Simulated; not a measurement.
# The cost of calculations on AuCu6

AuCu6 has 7 atoms, and is taken here with a charge of +1 and with spin multiplicity 1. A run at the RPA@PBE/def2-TZVP level (310 basis functions) finished in 49 s, on 4 threads of an Arm Neoverse V1, building on an earlier run. Every run below took under five minutes.

Neighbour distances: Au–Cu 2.49 to 2.55 Å, Cu–Cu 2.30 to 2.48 Å. Single points, run with an electronic-structure code. Settings: def2-TZVP (310 functions); no search from other starts; core potential; started from an earlier run. Each one ran with 4 threads of an Arm Neoverse V1.

| Method | Energy (hartree) | Correlation energy (hartree) | HOMO–LUMO gap (eV) | Wall time | Notes |
| --- | --- | --- | --- | --- | --- |
| LDA | −9962.19642 | – | 1.52 | 8.0 s |  |
| PBE-D4 | −9977.50312 | – | 1.49 | 16 s | also forces |
| r²SCAN-D4 | −9978.87557 | – | 1.68 | 34 s |  |
| PBE0-D4 | −9977.39400 | – | 3.07 | 34 s |  |
| PBE-QIDH | −9975.47434 | – | – | 61 s | 54 frozen orbitals |
| MP2 | −9971.38130 | −3.11902 | – | 42 s | 54 frozen orbitals |
| RPA@PBE | −9971.73991 | −3.81994 | – | 49 s | 54 frozen orbitals |

No ratio to PBE-D4 is drawn for the higher levels, since the runs differ in settings.

The RPA@PBE run was launched with `dft run in.yaml --threads 4 --pin off --events-out ev --progress --plain --max-ram 4787MiB`.

Times are wall-clock times, each measured once on a host shared with other jobs, which makes it rough. The times of the program are those of a development build of December 2026. Results belong to these settings; their convergence is not shown here.
